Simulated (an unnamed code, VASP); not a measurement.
# PdSO4 at 2 levels of theory: results, times and hardware

The system is a crystal of composition PdSO4. A relaxation of cell and atoms at the r²SCAN+rVV10 level (6 atoms, 8×8×4 k mesh) took 47 s in the unnamed code, on 2 threads of an Intel Xeon Platinum 8259CL (Cascade Lake).

Starting cell: 6 atoms, space group P4/mmm, edges of 3.224, 3.224 and 5.620 Å, angles of 90°, 9.73 Å³ per atom. Relaxation of cell and atoms, run with the unnamed code. Further output: fields on a grid. Settings: plane waves to 500 eV with PAW; an 8×8×4 k mesh; no spin polarisation. r²SCAN+rVV10 took 47 s on 2 threads of an Intel Xeon Platinum 8259CL (Cascade Lake). Result: relaxed volume 9.64 Å³/atom, no gap.

Another cell: 6 atoms, space group P4/mmm, edges of 3.482, 3.482 and 4.873 Å, angles of 90°, 9.85 Å³ per atom. Single point with forces and stress, computed with VASP 6.6.1. Settings: plane waves to 600 eV with PAW (O, Pd, S); a 6×6×4 k mesh; no spin polarisation; PBEsol. Result: no gap, pressure −0.3 GPa.

The r²SCAN+rVV10 run was launched with `dft run input.yaml --threads 2 --pin off --max-ram 2211MiB --backend cpu --events-out ev --progress --plain --runs-dir out`.

Times are wall-clock times, each measured once on a shared host, where other jobs can slow it. The unnamed code was a development build of December 2026, and later builds may differ in speed. Results belong to these settings; their convergence is not shown here.
